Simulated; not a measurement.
# How long does r²SCAN take for Eu3Ag2?

The system is a crystal of composition Eu3Ag2. A relaxation of cell and atoms at the r²SCAN level (10 atoms, 6×6×10 k mesh) took 27 min, on 4 threads of an Arm Neoverse N1.

Starting cell: 10 atoms, space group P4/mbm, edges of 8.435, 8.435 and 4.355 Å, angles of 90°, 30.98 Å³ per atom. Relaxations of cell and atoms, run with an electronic-structure code. Further output: populations. Settings: a 6×6×10 k mesh; spin-polarised.

| Method | Basis | Relaxed volume (Å³/atom) | Gap (eV) | Net moment (μB) | Wall time | Hardware |
| --- | --- | --- | --- | --- | --- | --- |
| PBE | PAW, 420 eV | 31.06 | none | 43.60 | 12 min | 4 threads, Arm Neoverse V1 |
| r²SCAN | PAW, 500 eV | 30.74 | none | 44.90 | 27 min | 4 threads, Arm Neoverse N1 |

No ratio is drawn from the two times, since the runs differ in hardware and settings.

The r²SCAN run was launched with `dft run input.yaml --threads 4 --pin off --max-ram 8192MiB --backend cpu --events-out ev --progress --plain --runs-dir out`.

Each time is the wall time of a single run on a host shared with other jobs, which makes it rough. The times of the program are those of a development build of December 2026. With spin, its times can include a search for a lower state. Some runs may not have reached the lowest state. The results hold for the settings shown, and need not be converged.
